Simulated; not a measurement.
# How long does CCSD(T) take for CH4ClGe?

CH4ClGe has 7 atoms, and is taken here with a charge of −1 and with spin multiplicity 1. A run at the CCSD(T)/def2-SVPD level (117 basis functions) finished in 15 s, on 2 threads of an Intel Xeon Platinum 8259CL (Cascade Lake).

Neighbour distances: Ge–Cl 2.37 Å, Ge–C 2.05 Å, Ge–H 1.62 Å, C–H 1.10 to 1.11 Å. Single points, computed with an electronic-structure code. Settings: def2-TZVP (140 functions). Each one ran with 1 thread of an Arm Neoverse V1.

| Method | Energy (hartree) | Correlation energy (hartree) | Wall time | Notes |
| --- | --- | --- | --- | --- |
| PBE | −2577.25801 | – | 3.6 s |  |
| SVWN5 | −2572.80128 | – | 2.0 s |  |
| r²SCAN | −2577.75611 | – | 9.0 s |  |
| HF | −2575.14476 | – | 1.9 s |  |
| B3LYP | −2577.89258 | – | 5.4 s |  |
| PBE0-D4 | −2577.36131 | – | 5.1 s |  |
| ωB97M-V | −2577.65351 | – | 19 s |  |
| B2PLYP | −2577.27679 | – | 9.0 s | 15 frozen orbitals |
| MP2 | −2575.76336 | −0.61857 | 3.9 s | 15 frozen orbitals |
| RPA@PBE | −2576.10982 | −1.01278 | 7.2 s | 15 frozen orbitals |

On like hardware and at like settings, ωB97M-V took about 5.2 times as long as PBE, MP2 about 1.1 times and RPA@PBE about 2.0 times. No ratio to PBE is drawn for B2PLYP, since the runs differ in settings.

Another geometry was used too. Neighbour distances: Ge–Cl 2.40 Å, Ge–C 2.04 Å, Ge–H 1.61 Å, C–H 1.10 to 1.11 Å. Single point, computed with an electronic-structure code. Settings: def2-SVPD (117 functions). CCSD(T) (15 frozen orbitals) took 15 s on 2 threads of an Intel Xeon Platinum 8259CL (Cascade Lake). Result: energy −2575.29005 hartree, correlation energy −0.59546 hartree.

The CCSD(T)/def2-SVPD run was launched with `dft run input.yaml --threads 2 --pin off --max-ram 4350MiB --events-out events.jsonl --progress --plain --runs-dir runs`.

Times are wall-clock times, each measured once on a host shared with other jobs, which makes it rough. The times of the program are those of a development build of December 2026. Unless noted, its times include a search for a lower state from other starts. The results hold for the settings shown, and need not be converged.
